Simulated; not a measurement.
# How long does CCSD(T) take for CH2ClIn?

CH2ClIn has 5 atoms, and is taken here as neutral and with spin multiplicity 1. A run at the CCSD(T)/def2-TZVPP level (151 basis functions) needed 15 s, on 4 threads of an Arm Neoverse V2.

Neighbour distances: In–Cl 2.31 Å, In–C 2.02 Å, C–H 1.10 Å. The geometry need not be a minimum. Single points, run with an electronic-structure code. Settings: core potential. Each one ran with 4 threads of an Arm Neoverse V2.

| Method | Basis | Energy (hartree) | Correlation energy (hartree) | HOMO–LUMO gap (eV) | Wall time | Notes |
| --- | --- | --- | --- | --- | --- | --- |
| LDA | def2-TZVPP (151 functions) | −687.47106 | – | – | 0.50 s |  |
| PBE-D4 | def2-TZVPP (151 functions) | −689.41420 | – | – | 0.85 s |  |
| B97M-V | def2-TZVPP (151 functions) | −689.53188 | – | – | 3.9 s |  |
| r²SCAN-D4 | def2-TZVPP (151 functions) | −689.66426 | – | – | 1.9 s |  |
| B3LYP-D4 | def2-TZVPP (151 functions) | −689.73844 | – | – | 1.2 s |  |
| PBE0-D4 | def2-TZVPP (151 functions) | −689.44699 | – | 3.96 | 1.1 s |  |
| ωB97M-V | def2-TZVPP (151 functions) | −689.54473 | – | – | 3.8 s |  |
| PBE-QIDH | def2-TZVPP (151 functions) | −689.14617 | – | – | 2.0 s | 10 frozen orbitals |
| MP2 | def2-QZVPP (269 functions) | −688.61226 | −0.86367 | – | 4.7 s | 10 frozen orbitals |
| RPA@PBE | def2-TZVPP (151 functions) | −688.67861 | −0.99005 | – | 2.3 s | 10 frozen orbitals |
| CCSD(T) | def2-TZVPP (151 functions) | −688.42231 | −0.68982 | – | 15 s | 10 frozen orbitals |

With matching settings and hardware, PBE-QIDH/def2-TZVPP took about 0.51 times as long as B97M-V/def2-TZVPP, RPA@PBE/def2-TZVPP about 0.59 times and CCSD(T)/def2-TZVPP about 3.8 times. A ratio under one can come from fewer iterations or a quieter host. No ratio to B97M-V/def2-TZVPP is drawn for MP2/def2-QZVPP, since the runs differ in settings.

The CCSD(T)/def2-TZVPP run was launched with `dft run in.yaml --threads 4 --pin off --events-out ev --progress --plain --max-ram 9574MiB`.

Each time is the wall time of a single run on a host shared with other jobs, which makes it rough. The program was a development build of December 2026, and later builds may differ in speed. Unless noted, its times include a search for a lower state from other starts. Results belong to these settings; their convergence is not shown here.
